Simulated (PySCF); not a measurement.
# The cost of calculations on C6H15NSi

C6H15NSi (SMILES NCC1CCC[SiH2]C1) has 23 atoms, and is taken here as neutral and with spin multiplicity 1. An NMR calculation at the B3LYP/pcSseg-1 level (218 basis functions) needed 73 s in PySCF, on 1 thread of an Arm Neoverse N1. Every run below took under five minutes.

Neighbour distances include: Si–C 1.88 to 1.89 Å, C–N 1.45 Å, C–C 1.53 to 1.54 Å, Si–H 1.50 Å. NMR calculations, run with PySCF 2.14.0 (with in-house routines). Settings: pcSseg-1 (218 functions); density fitting. Each run used 1 thread of an Arm Neoverse N1.

| Method | Mean C shielding (ppm) | Mean H shielding (ppm) | HOMO–LUMO gap (eV) | Wall time | Notes |
| --- | --- | --- | --- | --- | --- |
| B3LYP | 148.5 | 29.78 | 7.48 | 73 s |  |
| PBE0 | 155.4 | 29.67 | 8.04 | 90 s | also field gradients and fields on a grid |

No ratio is drawn from the two times, since the runs differ in settings.

Times are wall-clock times, each measured once on a shared host, where other jobs can slow it. Results belong to these settings; their convergence is not shown here.
